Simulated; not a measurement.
# What PBE and r²SCAN cost for Li15Pd4

The system is a periodic cell of composition Li15Pd4. A relaxation of cell and atoms at the r²SCAN level (38 atoms, 6×6×6 k mesh) took 13 min, on 4 threads of an Arm Neoverse N1.

Starting cell: 38 atoms, space group I-43d, edges of 9.144 Å, angles of 109.5°, 15.49 Å³ per atom. Relaxations of cell and atoms, run with an electronic-structure code. Settings: a 6×6×6 k mesh; no spin polarisation.
- PBE (plane waves to 420 eV with PAW): 3.3 min on 4 threads of an Arm Neoverse V2; relaxed volume 15.82 Å³/atom, no gap
- PBEsol (plane waves to 420 eV with PAW; also fields on a grid): 71 s on 8 threads of an Intel Xeon Platinum 8488C (Sapphire Rapids); relaxed volume 15.32 Å³/atom, no gap
- r²SCAN (plane waves to 500 eV with PAW): 13 min on 4 threads of an Arm Neoverse N1; relaxed volume 15.66 Å³/atom, no gap

No ratio to PBE is drawn for r²SCAN, since the runs differ in hardware and settings.

The r²SCAN run was launched with `dft run input.yaml --threads 4 --pin off --max-ram 8192MiB --backend cpu --events-out ev --progress --plain --runs-dir out`.

Times are wall-clock times, each measured once on a shared host, where other jobs can slow it. The times of the program are those of a development build of December 2026. Results belong to these settings; their convergence is not shown here.
